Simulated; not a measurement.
# The cost of calculations on C3H10BeSi

C3H10BeSi (SMILES [BeH2-][SiH+]C(C)C) has 15 atoms, and is taken here as neutral and with spin multiplicity 1. A run at the r²SCAN-D4/def2-SVP level (119 basis functions) finished in 2.1 s, on 2 threads of an Intel Xeon at 2.7 GHz. Every run below took under ten seconds.

Neighbour distances include: Si–C 1.91 Å, Be–Si 2.22 Å, C–C 1.52 to 1.53 Å, Si–H 1.50 Å. Single points, computed with an electronic-structure code. Each one ran with 2 threads of an Intel Xeon at 2.7 GHz.

| Method | Basis | Energy (hartree) | Wall time | Notes |
| --- | --- | --- | --- | --- |
| r²SCAN-D4 | def2-SVP (119 functions) | −424.15811 | 2.1 s | no search from other starts |
| HF | STO-3G (39 functions) | −418.01313 | 0.37 s |  |

No ratio is drawn from the two times, since the runs differ in settings.

The r²SCAN-D4/def2-SVP run was launched with `dft run input.yaml --threads 2 --pin off --max-ram 4350MiB --events-out events.jsonl --progress --plain --runs-dir runs`.

Each time is the wall time of a single run on a host shared with other jobs, which makes it rough. The program was a development build of December 2026, and later builds may differ in speed. Unless noted, its times include a search for a lower state from other starts. Results belong to these settings; their convergence is not shown here.
